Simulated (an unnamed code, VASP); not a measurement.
SbSeI: results and run times by method

The system is a slab of composition SbSeI. A run at the HSE06 level (3 atoms, 6×6×1 k mesh) took 2.3 min in the unnamed code, on 4 threads of an AMD EPYC 9R45 (Zen 5).

Cell: 3 atoms, edges of 4.141, 4.141 and 30.307 Å, angles of 90°, 90° and 120°. Single points with forces and stress, computed with the unnamed code. Settings: no spin polarisation.

Method  Basis        k mesh   Gap (eV)  Largest force (eV/Å)  Wall time  Hardware                                            Notes
PBE     PAW, 420 eV  6×6×1    1.33      0.156                 2.2 s      4 threads, Arm Neoverse V2
r²SCAN  PAW, 500 eV  12×12×1  1.56      0.010                 7.5 s      4 threads, AMD EPYC 9R45 (Zen 5)                    also bands on a path
HSE06   PAW, 420 eV  6×6×1    1.84      0.121                 2.3 min    4 threads, AMD EPYC 9R45 (Zen 5)                    also bands on a path
HSE06   PAW, 420 eV  6×6×1    1.84      0.121                 72 s       1 × NVIDIA H100 + 2 threads, AMD EPYC 7R13 (Zen 3)  also bands on a path
PBE0    PAW, 420 eV  6×6×1    2.46      0.120                 2.3 min    4 threads, AMD EPYC 9R45 (Zen 5)                    also bands on a path

No ratio to PBE is drawn for the higher levels, since the runs differ in hardware and settings. The gap is 0.51 eV wider with HSE06 (CPU) than with PBE.

The cell is the same as above. Single points with forces and stress, run with VASP 6.6.1. Settings: a 6×6×1 k mesh; no spin polarisation. Hardware for each run: 1 MPI rank on an Intel Xeon.

Method  Basis                    Gap (eV)  Largest force (eV/Å)
PBE     PAW (I, Sb, Se), 400 eV  1.33      0.163
r²SCAN  PAW (I, Sb, Se), 440 eV  1.57      0.021
HSE06   PAW (I, Sb, Se), 400 eV  1.83      0.188

The gap is 0.50 eV wider with HSE06 than with PBE.

The starting cell is the same as above. Relaxation of the atoms and part of the cell, computed with the unnamed code. Settings: plane waves to 420 eV with PAW; a 6×6×1 k mesh; no spin polarisation. HSE06 took 5.4 min on 4 threads of an AMD EPYC 9R45 (Zen 5). Result: gap 1.83 eV.

Another structure of this composition, at the start: 3 atoms, edges of 4.166, 4.166 and 30.307 Å, angles of 90°, 90° and 120°. Relaxations of the atoms and part of the cell, run with the unnamed code. Settings: a 6×6×1 k mesh; no spin polarisation. Each one ran with 4 threads of an AMD EPYC 9R45 (Zen 5).

Method  Basis        Gap (eV)  Wall time  Notes
LDA     PAW, 420 eV  1.28      6.4 s      also fields on a grid
r²SCAN  PAW, 500 eV  1.57      19 s

No ratio is drawn from the two times, since the runs differ in settings.

The HSE06 (unnamed code, single point, CPU) run was launched with:
    dft run input.yaml --threads 4 --pin off --max-ram 5529MiB --backend cpu --events-out ev --progress --plain --runs-dir out

Times are wall-clock times, each measured once on a shared host, where other jobs can slow it. Other jobs may have used the GPU too. The unnamed code was a development build of December 2026, and later builds may differ in speed. Gaps lie between the cell's highest filled and lowest empty level on the k mesh. The results hold for the settings shown, and need not be converged.
